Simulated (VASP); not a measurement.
# How long does r²SCAN take for C2P?

The system is a crystal of composition C2P. A run at the r²SCAN level (6 atoms, 8×8×8 k mesh) needed 15 min in VASP, with 1 MPI rank on an AMD EPYC (Zen 5).

Cell: 6 atoms, space group C2/m, edges of 4.695, 4.695 and 4.263 Å, angles of 99.6°, 99.6° and 120.8°, 12.66 Å³ per atom. Single points with forces and stress, computed with VASP 6.6.1. Settings: an 8×8×8 k mesh; no spin polarisation.

| Method | Basis | Gap (eV) | Pressure (GPa) | Largest force (eV/Å) | Wall time | Hardware |
| --- | --- | --- | --- | --- | --- | --- |
| PBE | PAW (C, P), 520 eV | none | −0.1 | 0.073 | 4.5 min | 1 MPI rank, Intel Xeon Platinum 8488C (Sapphire Rapids) |
| r²SCAN | PAW (C, P), 660 eV | none | −3.1 | 0.393 | 15 min | 1 MPI rank, AMD EPYC (Zen 5) |

No cost ratio is given, since the runs differ in hardware and settings. The time of r²SCAN includes a first step with PBE, which took 3.3 min.

Each step of the r²SCAN run was launched with `mpirun -np 1 vasp_std > vasp.out`.

Times are wall-clock times, each measured once on a shared host, where other jobs can slow it. The results hold for the settings shown, and need not be converged.
